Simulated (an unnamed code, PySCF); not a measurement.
# The cost of calculations on C3H7GeNO

C3H7GeNO (SMILES C=CC(=N)[O][GeH3]) has 13 atoms, and is taken here as neutral and with spin multiplicity 1. An NMR calculation at the PBE0/pcSseg-1 level (161 basis functions) finished in PySCF, on 1 thread of an Arm Neoverse V1.

Neighbour distances include: Ge–O 1.82 Å, C–O 1.32 Å, C–N 1.27 Å, C–C 1.33 to 1.47 Å. Single points, run with the unnamed code. Each run used 4 threads of an Arm Neoverse V2.

| Method | Basis | Energy (hartree) | Wall time | Notes |
| --- | --- | --- | --- | --- |
| r²SCAN-D4 | def2-SVP (137 functions) | −2324.89817 | 1.7 s | no search from other starts |
| HF | STO-3G (50 functions) | −2295.58618 | 0.18 s |  |

No cost ratio is given, since the runs differ in settings.

Another geometry was used too. Neighbour distances include: Ge–O 1.82 Å, C–O 1.32 Å, C–N 1.28 Å, C–C 1.33 to 1.47 Å. NMR calculation with field gradients, run with PySCF 2.14.0 (with in-house routines). Settings: pcSseg-1 (161 functions); density fitting; PBE0. Result: mean C shielding 38.6 ppm, mean H shielding 25.80 ppm, HOMO–LUMO gap 6.49 eV.

The r²SCAN-D4/def2-SVP run was launched with `dft run input.yaml --threads 4 --pin off --max-ram 7830MiB --events-out events.jsonl --progress --plain --runs-dir runs`.

Each time is the wall time of a single run on a host shared with other jobs, which makes it rough. The times of the unnamed code are those of a development build of December 2026. Unless noted, its times include a search for a lower state from other starts. The results hold for the settings shown, and need not be converged.
